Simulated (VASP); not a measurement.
# AcF2: results and run times by method

The system is a crystal of composition AcF2. A run at the r²SCAN level (3 atoms, 10×10×8 k mesh) took 7.8 min in VASP, with 1 MPI rank on an Intel Xeon Platinum 8488C (Sapphire Rapids). Every run below took under ten minutes.

Cell: 3 atoms, space group P-3m1, edges of 4.407, 4.407 and 4.464 Å, angles of 90°, 90° and 120°, 25.03 Å³ per atom. Single point with forces and stress, computed with VASP 6.6.1. Settings: plane waves to 600 eV with PAW (Ac, F); a 10×10×8 k mesh; no spin polarisation. PBE took 2.2 min with 1 MPI rank on an Intel Xeon Platinum 8259CL (Cascade Lake). Result: no gap, pressure −1.0 GPa.

Another cell: 3 atoms, space group P-3m1, edges of 4.389, 4.389 and 4.360 Å, angles of 90°, 90° and 120°, 24.25 Å³ per atom. Single point with forces, stress and fields on a grid, run with VASP 6.6.1. Settings: plane waves to 800 eV with PAW (Ac, F); a 10×10×8 k mesh; no spin polarisation. r²SCAN took 7.8 min with 1 MPI rank on an Intel Xeon Platinum 8488C (Sapphire Rapids). Result: no gap, pressure −1.1 GPa, largest force 0.056 eV/Å.

The time of r²SCAN includes a first step with PBE, which took 1.9 min.

Each step of the r²SCAN run was launched with `mpirun -np 1 vasp_std > vasp.out`.

Times are wall-clock times, each measured once on a shared host, where other jobs can slow it. The results hold for the settings shown, and need not be converged.
